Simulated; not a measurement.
# CH3NTe: results and run times by method

CH3NTe has 6 atoms, and is taken here as neutral and with spin multiplicity 1. A run at the CCSD(T)/def2-TZVPP level (154 basis functions) needed 42 s, on 2 threads of an Arm Neoverse V2. Every run below took under a minute.

Neighbour distances: C–Te 2.10 Å, C–N 1.31 Å, Te–H 1.65 Å, N–H 1.01 to 1.02 Å. Single points, computed with an electronic-structure code. Settings: def2-TZVPP (154 functions); core potential. Each run used 2 threads of an Arm Neoverse V2.

| Method | Energy (hartree) | Correlation energy (hartree) | HOMO–LUMO gap (eV) | Wall time | Notes |
| --- | --- | --- | --- | --- | --- |
| PBE-D4 | −362.52813 | – | – | 1.4 s |  |
| r²SCAN-D4 | −362.69580 | – | – | 3.3 s |  |
| B3LYP-D4 | −362.74513 | – | – | 1.9 s |  |
| PBE0-D4 | −362.54593 | – | 5.28 | 2.1 s |  |
| ωB97M-V | −362.57570 | – | – | 7.0 s |  |
| CCSD(T) | −361.87119 | −0.84777 | – | 42 s | 6 frozen orbitals |

At the same numerical settings on the same kind of machine, r²SCAN-D4 took about 2.3 times as long as PBE-D4, ωB97M-V about 4.8 times and CCSD(T) about 29 times.

The CCSD(T) run was launched with `dft run in.yaml --threads 2 --pin off --events-out ev --progress --plain --max-ram 4352MiB`.

Times are wall-clock times, each measured once on a shared host, where other jobs can slow it. The times of the program are those of a development build of December 2026. Unless noted, its times include a search for a lower state from other starts. Results belong to these settings; their convergence is not shown here.
